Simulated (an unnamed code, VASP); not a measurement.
# How long does r²SCAN take for Ba2Pb?

The system is a crystal of composition Ba2Pb. A relaxation of cell and atoms at the r²SCAN+rVV10 level (6 atoms, 4×4×4 k mesh) finished in 64 min in VASP, with 1 MPI rank on an AMD EPYC (Zen 5).

Starting cell: 6 atoms, space group Pn-3m, edges of 7.519 Å, angles of 90°, 70.84 Å³ per atom. Relaxation of cell and atoms, computed with VASP 6.6.1. Settings: plane waves to 550 eV with PAW (Ba_sv, Pb_d); a 4×4×4 k mesh; no spin polarisation. r²SCAN+rVV10 took 64 min with 1 MPI rank on an AMD EPYC (Zen 5). Result: relaxed volume 73.87 Å³/atom, no gap.

The time of r²SCAN+rVV10 includes a first relaxation with PBE, which took 7.2 min.

Starting cell: 6 atoms, space group P1, edges of 7.535, 7.487 and 7.675 Å, angles of 89.8°, 90.6° and 90.4°, 72.16 Å³ per atom. Relaxation of cell and atoms, computed with the unnamed code. Further output: fields on a grid. Settings: plane waves to 420 eV with PAW; a 2×2×2 k mesh; no spin polarisation; PBEsol. Result: relaxed volume 45.35 Å³/atom, gap 0.22 eV.

Each step of the r²SCAN+rVV10 run was launched with `mpirun -np 1 vasp_std > vasp.out`.

Each time is the wall time of a single run on a shared host, where other jobs can slow it. The unnamed code was a development build of December 2026. Gaps are read on the k mesh, which can miss the band edges. Results belong to these settings; their convergence is not shown here.
